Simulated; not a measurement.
How long does CCSD(T) take for C2H5ISn?

C2H5ISn has 9 atoms, and is taken here as neutral and with spin multiplicity 1. A run at the CCSD(T)/def2-SVP level (105 basis functions) took 12 s, on 2 threads of an Intel Xeon Platinum 8488C (Sapphire Rapids). Every run below took under a minute.

Neighbour distances: Sn–I 2.76 Å, Sn–C 2.22 Å, C–C 1.53 Å, C–H 1.10 to 1.11 Å. Single points, run with an electronic-structure code. Settings: core potential. Each run used 2 threads of an Intel Xeon Platinum 8488C (Sapphire Rapids).

Method   Basis                       Energy (hartree)  Correlation energy (hartree)  HOMO–LUMO gap (eV)  Dipole (D)  Wall time  Notes
PBE0     def2-TZVPD (234 functions)  −591.22853        –                             3.51                2.86        7.2 s      also forces
MP2      def2-TZVPP (232 functions)  −589.89433        −1.15677                      –                   –           6.3 s      10 frozen orbitals
CCSD(T)  def2-SVP (105 functions)    −589.19655        −0.56129                      –                   –           12 s       10 frozen orbitals

No ratio to PBE0/def2-TZVPD is drawn for MP2/def2-TZVPP or CCSD(T)/def2-SVP, since the runs differ in settings.

Another geometry was used too. Neighbour distances: Sn–I 2.71 Å, Sn–C 2.28 Å, C–C 1.53 Å, C–H 1.09 to 1.10 Å. Single point, computed with an electronic-structure code. Settings: def2-SVP (105 functions); no search from other starts; core potential. r²SCAN-D4 took 1.4 s on 2 threads of an Intel Xeon Platinum 8488C (Sapphire Rapids). Result: energy −591.34682 hartree.

The CCSD(T)/def2-SVP run was launched with:
    dft run input.yaml --threads 2 --pin off --max-ram 4350MiB --events-out events.jsonl --progress --plain --runs-dir runs

Times are wall-clock times, each measured once on a shared host, where other jobs can slow it. The program was a development build of December 2026, and later builds may differ in speed. Unless noted, its times include a search for a lower state from other starts. Results belong to these settings; their convergence is not shown here.
